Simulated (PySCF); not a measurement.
# C3H7FOSi: results and run times by method

C3H7FOSi has 13 atoms, and is taken here as neutral and with spin multiplicity 1. An NMR calculation at the B3LYP/pcSseg-1 level (144 basis functions) needed 19 s in PySCF, on 1 thread of an Arm Neoverse N1.

Neighbour distances include: Si–O 1.69 Å, Si–C 1.90 to 2.32 Å, C–F 1.37 Å, C–O 1.44 Å. NMR calculations, run with PySCF 2.14.0 (with in-house routines). Settings: pcSseg-1 (144 functions); density fitting. Each one ran with 1 thread of an Arm Neoverse N1.

| Method | Mean C shielding (ppm) | Mean H shielding (ppm) | HOMO–LUMO gap (eV) | Wall time |
| --- | --- | --- | --- | --- |
| LDA | 109.8 | 26.81 | 5.13 | 23 s |
| PBE | 111.0 | 27.30 | 5.27 | 28 s |
| B3LYP | 111.3 | 27.65 | 7.20 | 19 s |
| PBE0 | 118.4 | 27.51 | 7.64 | 19 s |
| ωB97X-D | 119.0 | 27.70 | 11.38 | 25 s |

At the same numerical settings on the same kind of machine, PBE0 took about 0.67 times as long as PBE. A ratio under one can come from fewer iterations or a quieter host.

Times are wall-clock times, each measured once on a host shared with other jobs, which makes it rough. The results hold for the settings shown, and need not be converged.
